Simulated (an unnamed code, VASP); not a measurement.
# How long does r²SCAN take for ScTlBr4?

The system is a crystal of composition ScTlBr4. A relaxation of cell and atoms at the r²SCAN+rVV10 level (6 atoms, 4×6×4 k mesh) took 2.4 min in the unnamed code, on 2 threads of an AMD EPYC 7R13 (Zen 3).

Starting cell: 6 atoms, space group P2/m, edges of 6.560, 3.965 and 7.514 Å, angles of 90°, 89.5° and 90°, 32.57 Å³ per atom. Relaxation of cell and atoms, run with the unnamed code. Settings: plane waves to 500 eV with PAW; a 4×6×4 k mesh; no spin polarisation. r²SCAN+rVV10 took 2.4 min on 2 threads of an AMD EPYC 7R13 (Zen 3). Result: relaxed volume 32.48 Å³/atom, gap 2.28 eV.

The cell is the same as at the start above. Single point with forces, stress and fields on a grid, computed with VASP 6.6.1. Settings: plane waves to 500 eV with PAW (Br, Sc_sv, Tl_d); a 4×6×4 k mesh; no spin polarisation; PBEsol. Result: gap 1.90 eV, pressure 0.0 GPa, largest force 0.021 eV/Å.

The r²SCAN+rVV10 run was launched with `dft run input.yaml --threads 2 --pin off --max-ram 29491MiB --backend cpu --events-out ev --progress --plain --runs-dir out`.

Each time is the wall time of a single run on a host shared with other jobs, which makes it rough. The times of the unnamed code are those of a development build of December 2026. Gaps are read on the k mesh, which can miss the band edges. The results hold for the settings shown, and need not be converged.
